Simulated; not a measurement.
# C11H22S: results and run times by method

C11H22S has 34 atoms, and is taken here with a charge of −1 and with spin multiplicity 2. A run at the PBE0-D4/def2-SVP level (282 basis functions) took 21 s, on 4 threads of an Arm Neoverse V2.

Neighbour distances: C–S 1.83 Å, C–C 1.34 to 1.53 Å, S–H 1.35 Å, C–H 1.09 to 1.11 Å. Single points, computed with an electronic-structure code. Settings: def2-SVP (282 functions); unrestricted; no search from other starts. Each run used 4 threads of an Arm Neoverse V2.

| Method | Energy (hartree) | Wall time | Notes |
| --- | --- | --- | --- |
| PBE-D4 | −829.34068 | 12 s | started from an earlier run |
| PBE0-D4 | −829.44578 | 21 s |  |
| r²SCAN0-D4 | −829.75457 | 33 s | started from an earlier run |

No ratio to PBE-D4 is drawn for PBE0-D4 or r²SCAN0-D4, because of different settings or a start from an earlier run. The highest filled level lies above zero in at least one run, where the extra charge is then held only by the finite basis.

The PBE0-D4 run was launched with `dft run in.yaml --threads 4 --pin off --events-out ev --progress --plain --max-ram 6963MiB`.

Times are wall-clock times, each measured once on a host shared with other jobs, which makes it rough. The times of the program are those of a development build of December 2026. The results hold for the settings shown, and need not be converged.
